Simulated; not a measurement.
# What PBE and B2PLYP cost for C10H18O4RuSn2

C10H18O4RuSn2 has 35 atoms, and is taken here with a charge of −1 and with spin multiplicity 2. A run at the B2PLYP/def2-TZVP level (682 basis functions) finished in 13 s, on one NVIDIA H100 GPU and 2 threads of an AMD EPYC 7R13 (Zen 3), building on an earlier run. Every run below took under a minute.

Neighbour distances include: Ru–Sn 2.74 Å, Sn–C 2.18 to 2.19 Å, Ru–C 1.93 Å, C–O 1.16 Å. Single points, run with an electronic-structure code. Settings: def2-TZVP (682 functions); unrestricted; no search from other starts; density fitting; core potential. Each run used one NVIDIA H100 GPU and 2 threads of an AMD EPYC 7R13 (Zen 3).
- PBE-D4 (started from an earlier run): 13 s; energy −1216.04873 hartree
- r²SCAN-D4 (started from an earlier run): 14 s; energy −1216.65115 hartree
- B3LYP-D4 (started from an earlier run): 11 s; energy −1217.04024 hartree
- BHLYP-D4 (started from an earlier run): 18 s; energy −1216.11253 hartree
- PBE0-D4: 16 s; energy −1216.01620 hartree
- B2PLYP (22 frozen orbitals; started from an earlier run): 13 s; energy −1215.69313 hartree

No ratio to PBE-D4 is drawn for the higher levels, because of different settings or a start from an earlier run. The highest filled level lies above zero in at least one run, where the extra charge is then held only by the finite basis.

The B2PLYP run was launched with `dft run in.yaml --threads 2 --pin off --events-out ev --progress --plain --max-ram 32768MiB --backend cuda --devices 0, --max-vram 18GiB`.

Times are wall-clock times, each measured once on a host shared with other jobs, which makes it rough. Other jobs may have used the GPU too. The times of the program are those of a development build of December 2026. Results belong to these settings; their convergence is not shown here.
